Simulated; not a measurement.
# The cost of calculations on CH5BeNaSn

CH5BeNaSn has 9 atoms, and is taken here as neutral and with spin multiplicity 1. A run at the r²SCAN-D4/def2-SVP level (89 basis functions) took 0.92 s, on 2 threads of an Intel Xeon 6975P-C (Granite Rapids).

Neighbour distances include: Na–Sn 3.75 Å, Sn–C 2.11 Å, Be–Sn 2.72 Å, Be–C 1.94 Å. No bond of normal length joins CH4BeNaSn and H, which come within 2.18 Å. Single points, run with an electronic-structure code. Each run used 2 threads of an Intel Xeon 6975P-C (Granite Rapids).
- r²SCAN-D4 (def2-SVP, 89 functions; no search from other starts; core potential): 0.92 s; energy −432.28691 hartree
- HF (STO-3G, 51 functions): 0.32 s; energy −6177.76966 hartree

No cost ratio is given, since the runs differ in settings.

The r²SCAN-D4/def2-SVP run was launched with `dft run input.yaml --threads 2 --pin off --max-ram 4350MiB --events-out events.jsonl --progress --plain --runs-dir runs`.

Times are wall-clock times, each measured once on a shared host, where other jobs can slow it. The times of the program are those of a development build of December 2026. Unless noted, its times include a search for a lower state from other starts. The results hold for the settings shown, and need not be converged.
